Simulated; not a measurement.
# SiHS2Cl at 2 levels of theory: results, times and hardware

SiHS2Cl has 5 atoms, and is taken here as neutral and with spin multiplicity 1. A geometry optimisation at the B3LYP-D4/def2-SVP level (77 basis functions) took 23 s, on 1 thread of an Arm Neoverse V2.

Neighbour distances at the start: S–S 2.14 Å, Si–Cl 1.99 Å, Si–S 2.13 Å, S–H 1.38 Å. Geometry optimisation, run with an electronic-structure code. Settings: def2-SVP (77 functions). B3LYP-D4 took 23 s on 1 thread of an Arm Neoverse V2. Result: energy −1546.30693 hartree, dipole 2.56 D.

Neighbour distances at the start: S–S 2.14 Å, Si–Cl 1.99 Å, Si–S 2.13 Å, S–H 1.38 Å. Geometry optimisation, run with an electronic-structure code. Settings: def2-SVP (77 functions). PBE-D4 took 16 s on 1 thread of an Intel Xeon 6975P-C (Granite Rapids). Result: energy −1545.56933 hartree, dipole 2.62 D.

The B3LYP-D4 run was launched with `dft run input.yaml --threads 1 --pin off --max-ram 2048MiB --backend cpu --events-out ev --progress --plain --runs-dir out`.

Times are wall-clock times, each measured once on a host shared with other jobs, which makes it rough. The times of the program are those of a development build of December 2026. Unless noted, its times include a search for a lower state from other starts. Results belong to these settings; their convergence is not shown here.
